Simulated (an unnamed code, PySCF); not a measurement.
# The cost of calculations on CCl2FGeNO

CCl2FGeNO (SMILES O=C=[N][Ge]([F])([Cl])[Cl]) has 7 atoms, and is taken here as neutral and with spin multiplicity 1. A run at the CCSD(T)/def2-TZVPP level (256 basis functions) finished in 12 s in the unnamed code, on one NVIDIA H100 GPU and 2 threads of an AMD EPYC 7R13 (Zen 3).

Neighbour distances include: Ge–Cl 2.11 Å, Ge–F 1.71 Å, Ge–N 1.79 Å, C–O 1.16 Å. Single points, computed with the unnamed code.

| Method | Basis | Energy (hartree) | Correlation energy (hartree) | HOMO–LUMO gap (eV) | Dipole (D) | Wall time | Hardware | Notes |
| --- | --- | --- | --- | --- | --- | --- | --- | --- |
| BLYP-D4 | def2-TZVPP (256 functions) | −3265.67262 | – | 5.13 | – | 3.4 s | 2 threads, AMD EPYC 7R13 (Zen 3) |  |
| revPBE-D4 | def2-TZVPP (256 functions) | −3265.24524 | – | 5.27 | – | 3.4 s | 2 threads, AMD EPYC 7R13 (Zen 3) |  |
| B97M-V | def2-TZVPP (256 functions) | −3264.94772 | – | 5.98 | – | 12 s | 2 threads, AMD EPYC 7R13 (Zen 3) |  |
| r²SCAN-D4 | def2-TZVPP (256 functions) | −3265.44951 | – | 5.84 | 0.71 | 8.5 s | 2 threads, AMD EPYC 7R13 (Zen 3) | also forces |
| HSE06-D4 | def2-TZVPP (256 functions) | −3264.77384 | – | 6.93 | – | 8.0 s | 2 threads, AMD EPYC 7R13 (Zen 3) |  |
| PBE0-D4 | def2-TZVPP (256 functions) | −3264.79993 | – | 7.70 | – | 7.5 s | 2 threads, AMD EPYC 7R13 (Zen 3) |  |
| r²SCAN0-D4 | def2-TZVPP (256 functions) | −3265.37942 | – | 8.10 | – | 12 s | 2 threads, AMD EPYC 7R13 (Zen 3) |  |
| B2PLYP | def2-TZVPP (256 functions) | −3264.84690 | – | – | – | 11 s | 2 threads, AMD EPYC 7R13 (Zen 3) | 23 frozen orbitals |
| MP2 | def2-QZVPP (457 functions) | −3263.17103 | −1.78859 | – | – | 7.5 s | 1 × NVIDIA H100 + 2 threads, AMD EPYC 7R13 (Zen 3) | 23 frozen orbitals |
| RPA@PBE | def2-TZVPP (256 functions) | −3263.35998 | −2.16213 | – | – | 9.0 s | 2 threads, AMD EPYC 7R13 (Zen 3) | 23 frozen orbitals |
| CCSD(T) | def2-TZVPP (256 functions) | −3262.80424 | −1.50094 | – | – | 12 s | 1 × NVIDIA H100 + 2 threads, AMD EPYC 7R13 (Zen 3) | 23 frozen orbitals |

On like hardware and at like settings, PBE0-D4/def2-TZVPP took about 2.2 times as long as BLYP-D4/def2-TZVPP, B2PLYP/def2-TZVPP about 3.3 times and RPA@PBE/def2-TZVPP about 2.7 times. No ratio to BLYP-D4/def2-TZVPP is drawn for r²SCAN-D4/def2-TZVPP, MP2/def2-QZVPP or CCSD(T)/def2-TZVPP, since the runs differ in hardware or settings.

Neighbour distances include: Ge–Cl 2.11 Å, Ge–F 1.71 Å, Ge–N 1.79 Å, C–O 1.16 Å. Single points with forces, computed with PySCF 2.14.0. Each one ran with 1 thread of an Intel Xeon at 2.7 GHz.

| Method | Basis | Energy (hartree) | HOMO–LUMO gap (eV) | Dipole (D) |
| --- | --- | --- | --- | --- |
| PBE | 6-31G** (124 functions) | −3264.18270 | 5.07 | 0.59 |
| HF | def2-SVP (124 functions) | −3260.38425 | 15.65 | 1.05 |
| PBE0 | def2-SVP (124 functions) | −3263.88801 | 7.81 | 0.88 |

The CCSD(T)/def2-TZVPP run was launched with `dft run in.yaml --threads 2 --pin off --events-out ev --progress --plain --max-ram 32768MiB --backend cuda --devices 0, --max-vram 18GiB`.

Times are wall-clock times, each measured once on a shared host, where other jobs can slow it. Other jobs may have used the GPU too. The times of the unnamed code are those of a development build of December 2026. Unless noted, its times include a search for a lower state from other starts. The results hold for the settings shown, and need not be converged.
